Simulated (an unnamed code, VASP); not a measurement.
# PBE and G₀W₀@PBE for SnO2

The system is a crystal of composition SnO2.

Cell: 3 atoms, space group R-3m, edges of 5.151 Å, angles of 36.6°, 14.50 Å³ per atom. Single points, run with the unnamed code. Settings: no spin polarisation.

| Method | Basis | k mesh | Gap (eV) | Pressure (GPa) | Largest force (eV/Å) | Wall time | Hardware | Notes |
| --- | --- | --- | --- | --- | --- | --- | --- | --- |
| PBE-D3(BJ) | PAW, 420 eV | 6×6×6 | 1.94 | −2.7 | 0.123 | 0.46 s | 4 threads, Arm Neoverse V2 | also forces and stress |
| r²SCAN | PAW, 500 eV | 6×6×6 | 2.44 | −7.2 | 0.631 | 8.2 s | 1 thread, Intel Xeon Platinum 8259CL (Cascade Lake) | also forces and stress |
| HF | PAW, 420 eV | 5×5×5 | 11.83 | −16.6 | 2.072 | 46 s | 1 × NVIDIA H100 + 2 threads, AMD EPYC 7R13 (Zen 3) | also forces, stress and bands on a path |
| HSE06 | PAW, 420 eV | 5×5×5 | 3.45 | −8.7 | 0.889 | 54 s | 1 × NVIDIA H100 + 2 threads, AMD EPYC 7R13 (Zen 3) | also forces, stress and bands on a path |
| HSE06 | PAW, 420 eV | 8×8×8 | 3.46 | −8.7 | 0.888 | 1.9 min | 1 × NVIDIA H100 + 2 threads, AMD EPYC 7R13 (Zen 3) | also forces, stress and bands on a path |
| PBE0 | PAW, 420 eV | 5×5×5 | 4.17 | −8.8 | 0.895 | 37 s | 1 × NVIDIA H100 + 2 threads, AMD EPYC 7R13 (Zen 3) | also forces, stress, bands on a path and fields on a grid |
| PBEsol0 | PAW, 420 eV | 5×5×5 | 4.09 | −12.0 | 1.086 | 54 s | 1 × NVIDIA H100 + 2 threads, AMD EPYC 7R13 (Zen 3) | also forces, stress and bands on a path |
| G₀W₀@HSE06 | PAW, 420 eV | 6×6×6 | 4.12 | – | – | 81 s | 1 × NVIDIA H100 + 2 threads, AMD EPYC 7R13 (Zen 3) | 129 empty bands; screening to 120 eV; contour deformation |
| G₀W₀@PBEsol | PAW, 420 eV | 6×6×6 | 3.39 | – | – | 49 s | 1 × NVIDIA H100 + 2 threads, AMD EPYC 7R13 (Zen 3) | 322 empty bands; screening to 220 eV; contour deformation |

No ratio to PBE-D3(BJ) is drawn for the higher levels, since the runs differ in hardware and settings. The 4.12 eV of G₀W₀@HSE06 is a quasiparticle gap; its starting point has 3.45 eV.

The starting cell is the same as above. Relaxations of cell and atoms, computed with the unnamed code. Settings: no spin polarisation.

| Method | Basis | k mesh | Relaxed volume (Å³/atom) | Gap (eV) | Wall time | Hardware |
| --- | --- | --- | --- | --- | --- | --- |
| PBE | PAW, 420 eV | 10×10×10 | 14.72 | 1.99 | 21 s | 2 threads, Arm Neoverse V2 |
| r²SCAN | PAW, 500 eV | 10×10×10 | 12.94 | 2.44 | 36 s | 2 threads, Arm Neoverse V2 |
| HSE06 | PAW, 420 eV | 6×6×6 | 13.92 | 3.89 | 4.6 min | 1 × NVIDIA H100 + 2 threads, AMD EPYC 7R13 (Zen 3) |

No ratio to PBE is drawn for r²SCAN or HSE06, since the runs differ in hardware or settings.

The cell is the same as at the start above. Single points, computed with VASP 6.6.1. Settings: no spin polarisation.

| Method | Basis | k mesh | Gap (eV) | Pressure (GPa) | Largest force (eV/Å) | Hardware | Notes |
| --- | --- | --- | --- | --- | --- | --- | --- |
| PBE | PAW (O, Sn_d), 520 eV | 10×10×10 | 1.91 | 0.0 | 0.083 | 1 MPI rank, Intel Xeon 6975P-C (Granite Rapids) | also forces and stress |
| r²SCAN | PAW (O, Sn_d), 520 eV | 10×10×10 | 2.43 | −6.3 | 0.553 | 1 MPI rank, Intel Xeon 6975P-C (Granite Rapids) | also forces and stress |
| HSE06 | PAW (O, Sn_d), 520 eV | 6×6×6 | 3.43 | −8.1 | 0.838 | 4 MPI ranks, Intel Xeon 6975P-C (Granite Rapids) | also forces and stress |
| G₀W₀@PBE | PAW (O_GW, Sn_d_GW), 500 eV | 3×3×3 | 3.33 | – | – | 4 MPI ranks, Intel Xeon Platinum 8488C (Sapphire Rapids) | 212 bands; screening to 160 eV; PRECFOCK = Fast |
| evGW@PBE | PAW (O_GW, Sn_d_GW), 450 eV | 5×5×5 | 3.98 | – | – | 1 MPI rank, AMD EPYC 9R45 (Zen 5) | 70 bands; screening to 100 eV; 4 iterations; PRECFOCK = Fast |

From PBE to r²SCAN the gap goes from 1.91 to 2.43 eV. The 3.33 eV of G₀W₀@PBE is a quasiparticle gap; its starting point has 1.94 eV.

Each step of the G₀W₀@PBE run was launched with `mpirun -np 4 vasp_std > vasp.out`.

Each time is the wall time of a single run on a shared host, where other jobs can slow it. Other jobs may have used the GPU too. The times of the unnamed code are those of a development build of December 2026. Gaps are read on the k mesh, which can miss the band edges. The 3×3×3 mesh is coarse, and a denser one would cost more. Results belong to these settings; their convergence is not shown here.
